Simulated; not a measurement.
# C2H2BrNO at 9 levels of theory: results, times and hardware

C2H2BrNO has 7 atoms, and is taken here with a charge of +1 and with spin multiplicity 2. A run at the CCSD(T)/cc-pVDZ level (93 basis functions) finished in 83 s, on 1 thread of an AMD EPYC 9R45 (Zen 5). Every run below took under five minutes.

Neighbour distances include: C–Br 1.91 Å, C–O 1.19 Å, C–N 1.25 Å, C–C 1.51 Å. Single points, computed with an electronic-structure code. Settings: cc-pVDZ (93 functions); unrestricted. Each one ran with 1 thread of an AMD EPYC 9R45 (Zen 5).

| Method | Energy (hartree) | Correlation energy (hartree) | Wall time | Notes |
| --- | --- | --- | --- | --- |
| PBE | −2780.52643 | – | 6.9 s |  |
| revPBE | −2780.87369 | – | 7.5 s |  |
| r²SCAN | −2781.01116 | – | 15 s |  |
| HF | −2778.23412 | – | 17 s |  |
| B3LYP | −2781.15148 | – | 11 s |  |
| BHLYP | −2780.98475 | – | 11 s |  |
| PBE0 | −2780.59377 | – | 14 s |  |
| MP2 | −2778.89401 | −0.65989 | 16 s | 13 frozen orbitals |
| CCSD(T) | −2778.98156 | −0.74744 | 83 s | 13 frozen orbitals |

No ratio to PBE is drawn for the higher levels, because of different settings or searches for a lower state. ⟨S²⟩ of the unrestricted determinant reaches 0.99, against 0.75 for a pure spin state. MP2 gives 88 % of the correlation energy of CCSD(T). The T1 diagnostic reaches 0.045, so coupled cluster is less dependable here than usual.

The CCSD(T) run was launched with `dft run job.yaml --threads 1 --pin off --max-ram 2610MiB --events-out events.jsonl --progress --plain --runs-dir runs`.

Each time is the wall time of a single run on a shared host, where other jobs can slow it. The program was a development build of December 2026, and later builds may differ in speed. Unless noted, its times include a search for a lower state from other starts. The results hold for the settings shown, and need not be converged.
